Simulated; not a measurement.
# What r²SCAN and CCSD(T) cost for CH11GeNSi2

CH11GeNSi2 (SMILES CN([SiH3])[SiH2][GeH3]) has 16 atoms, and is taken here as neutral and with spin multiplicity 1. A run at the CCSD(T)/def2-SVP level (151 basis functions) finished in 46 s, on 2 threads of an Arm Neoverse V2. Every run below took under a minute.

Neighbour distances include: Ge–Si 2.40 Å, Si–N 1.75 to 1.76 Å, C–N 1.47 Å, Ge–H 1.54 to 1.55 Å. Single points, run with an electronic-structure code. Hardware for each run: 2 threads of an Arm Neoverse V2.
- MP2 (def2-TZVPP, 348 functions; 21 frozen orbitals): 16 s; energy −2752.95199 hartree, correlation energy −0.90896 hartree
- CCSD(T) (def2-SVP, 151 functions; 21 frozen orbitals): 46 s; energy −2752.31142 hartree, correlation energy −0.84969 hartree

No cost ratio is given, since the runs differ in settings.

Another geometry was used too. Neighbour distances include: Ge–Si 2.33 Å, Si–N 1.73 to 1.74 Å, C–N 1.45 Å, Ge–H 1.50 to 1.51 Å. Single point, computed with an electronic-structure code. Settings: def2-SVP (151 functions); no search from other starts. r²SCAN-D4 took 3.6 s on 2 threads of an Arm Neoverse V2. Result: energy −2754.84176 hartree, HOMO–LUMO gap 5.26 eV.

The CCSD(T)/def2-SVP run was launched with `dft run input.yaml --threads 2 --pin off --max-ram 5220MiB --events-out events.jsonl --progress --plain --runs-dir runs`.

Times are wall-clock times, each measured once on a host shared with other jobs, which makes it rough. The times of the program are those of a development build of December 2026. Unless noted, its times include a search for a lower state from other starts. The results hold for the settings shown, and need not be converged.
